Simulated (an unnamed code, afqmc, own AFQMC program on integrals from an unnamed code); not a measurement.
# What PBE and CCSD(T) cost for BNH2

BNH2 has 4 atoms, and is taken here with a charge of +1 and with spin multiplicity 4, which need not be its ground state. A run at the CCSD(T)/def2-QZVPP level (174 basis functions) finished in 5.8 min in the unnamed code, on 1 thread of an Arm Neoverse V2.

Neighbour distances: B–N 1.38 Å, N–H 1.01 Å, B–H 1.22 Å. Single points, run with the unnamed code.

| Method | Basis | Energy (hartree) | Correlation energy (hartree) | Wall time | Hardware | Notes |
| --- | --- | --- | --- | --- | --- | --- |
| PBE | cc-pVDZ (38 functions) | −80.12867 | – | 0.57 s | 1 thread, Arm Neoverse V2 | unrestricted |
| r²SCAN | cc-pVDZ (38 functions) | −80.20096 | – | 1.3 s | 1 thread, Arm Neoverse V2 | unrestricted |
| HF | cc-pVDZ (38 functions) | −79.84133 | – | 0.15 s | 1 thread, Arm Neoverse V2 | unrestricted |
| B3LYP | cc-pVDZ (38 functions) | −80.24586 | – | 0.57 s | 1 thread, Arm Neoverse V2 | unrestricted |
| PBE0 | cc-pVDZ (38 functions) | −80.14343 | – | 0.54 s | 1 thread, Arm Neoverse V2 | unrestricted |
| ωB97M-V | cc-pVDZ (38 functions) | −80.19948 | – | 2.1 s | 1 thread, Arm Neoverse V2 | unrestricted |
| PBE-QIDH | cc-pVDZ (38 functions) | −80.11173 | – | 0.69 s | 1 thread, Arm Neoverse V2 | 2 frozen orbitals; unrestricted |
| MP2 | cc-pVDZ (38 functions) | −79.98670 | −0.14537 | 0.30 s | 1 thread, Arm Neoverse V2 | 2 frozen orbitals; unrestricted; also forces |
| RPA@PBE | cc-pVDZ (38 functions) | −80.13070 | −0.31823 | 1.0 s | 1 thread, Arm Neoverse V2 | 2 frozen orbitals; unrestricted |
| CCSD(T) | cc-pVDZ (38 functions) | −80.02219 | −0.18087 | 1.1 s | 1 thread, Arm Neoverse V2 | 2 frozen orbitals; unrestricted |
| CCSD(T) | def2-TZVPP (90 functions) | −80.08839 | −0.22264 | 2.0 s | 1 × NVIDIA H100 + 2 threads, AMD EPYC 7R13 (Zen 3) | 2 frozen orbitals; unrestricted |
| CCSD(T) | def2-QZVPP (174 functions) | −80.10581 | −0.23634 | 5.8 min | 1 thread, Arm Neoverse V2 | 2 frozen orbitals; unrestricted |
| BCCD(T) | cc-pVDZ (38 functions) | −80.02581 | −0.18448 | 1.7 s | 1 thread, Arm Neoverse V2 | no frozen orbitals; unrestricted |
| CCSDT(Q) | cc-pVDZ (38 functions) | −80.02328 | −0.18196 | 11 s | 1 thread, Arm Neoverse V2 | 2 frozen orbitals; unrestricted |
| full CI | STO-3G (12 functions) | −78.94936 | – | 1.3 s | 1 thread, Arm Neoverse V2 | no frozen orbitals; restricted open-shell; density fitting; scalar-relativistic; also forces |

No ratio to PBE/cc-pVDZ is drawn for the higher levels, because of different hardware or settings or searches for a lower state. CCSDT(Q)/cc-pVDZ lies 1.09 millihartree below CCSD(T)/cc-pVDZ.

The geometry is the same as above. Single point, run with afqmc (an in-house AFQMC program). Settings: cc-pVDZ (38 functions); unrestricted; 9 correlated electrons; integrals made beforehand. AFQMC/HF (phaseless, with the HF trial state; statistical error 1.06 millihartree) result: energy −80.02699 hartree.

The CCSD(T)/def2-QZVPP run was launched with `dft run in.yaml --threads 1 --pin off --events-out ev --progress --plain --max-ram 1843MiB`.

Each time is the wall time of a single run on a host shared with other jobs, which makes it rough. Other jobs may have used the GPU too. The times of the unnamed code are those of a development build of December 2026. Unless noted, its times include a search for a lower state from other starts. Results belong to these settings; their convergence is not shown here.
